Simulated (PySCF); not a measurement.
# Timings for C4H12BP: KT2 and PBE0

C4H12BP (SMILES C[BH-]([PH3+])C1CC1) has 18 atoms, and is taken here as neutral and with spin multiplicity 1. An NMR calculation at the PBE0/pcSseg-1 level (169 basis functions) finished in 35 s in PySCF, on 1 thread of an Arm Neoverse N1. Every run below took under a minute.

Neighbour distances include: B–P 1.99 Å, C–C 1.50 to 1.51 Å, B–C 1.60 to 1.61 Å, P–H 1.42 Å. NMR calculations, run with PySCF 2.14.0 (with in-house routines). Settings: pcSseg-1 (169 functions); density fitting. Hardware for each run: 1 thread of an Arm Neoverse N1.
- KT2: 48 s; mean C shielding 177.4 ppm, mean H shielding 30.03 ppm, HOMO–LUMO gap 5.73 eV
- PBE0 (continuum solvent, dimethylsulfoxide): 35 s; mean C shielding 180.3 ppm, mean H shielding 30.14 ppm, HOMO–LUMO gap 8.33 eV

No cost ratio is given, since the runs differ in settings.

Times are wall-clock times, each measured once on a host shared with other jobs, which makes it rough. Results belong to these settings; their convergence is not shown here.
